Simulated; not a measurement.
# The cost of calculations on C3H9ClSi3

C3H9ClSi3 (SMILES C=C1C[SiH]([SiH3])[SiH]1Cl) has 16 atoms, and is taken here as neutral and with spin multiplicity 1. A run at the CCSD(T)/def2-SVP level (159 basis functions) needed 36 s, on 4 threads of an Arm Neoverse V1. Every run below took under a minute.

Neighbour distances include: Si–Cl 2.08 Å, Si–Si 2.34 to 2.35 Å, Si–C 1.89 to 1.94 Å, C–C 1.34 to 1.52 Å. Single points, run with an electronic-structure code. Each one ran with 4 threads of an Arm Neoverse V1.

| Method | Basis | Energy (hartree) | Correlation energy (hartree) | HOMO–LUMO gap (eV) | Dipole (D) | Wall time | Notes |
| --- | --- | --- | --- | --- | --- | --- | --- |
| PBE0 | def2-SVPD (231 functions) | −1447.27790 | – | 6.10 | 1.98 | 9.9 s | also forces |
| MP2 | def2-TZVPP (387 functions) | −1446.27894 | −1.04203 | – | – | 17 s | 23 frozen orbitals |
| CCSD(T) | def2-SVP (159 functions) | −1445.58906 | −0.94676 | – | – | 36 s | 23 frozen orbitals |

No ratio to PBE0/def2-SVPD is drawn for MP2/def2-TZVPP or CCSD(T)/def2-SVP, since the runs differ in settings.

Another geometry was used too. Neighbour distances include: Si–Cl 2.03 Å, Si–Si 2.31 to 2.35 Å, Si–C 1.90 to 1.94 Å, C–C 1.32 to 1.51 Å. Single point, computed with an electronic-structure code. Settings: def2-SVP (159 functions); no search from other starts. r²SCAN-D4 took 2.7 s on 4 threads of an Arm Neoverse V1. Result: energy −1447.73427 hartree.

The CCSD(T)/def2-SVP run was launched with `dft run input.yaml --threads 4 --pin off --max-ram 7830MiB --events-out events.jsonl --progress --plain --runs-dir runs`.

Times are wall-clock times, each measured once on a host shared with other jobs, which makes it rough. The times of the program are those of a development build of December 2026. Unless noted, its times include a search for a lower state from other starts. The results hold for the settings shown, and need not be converged.
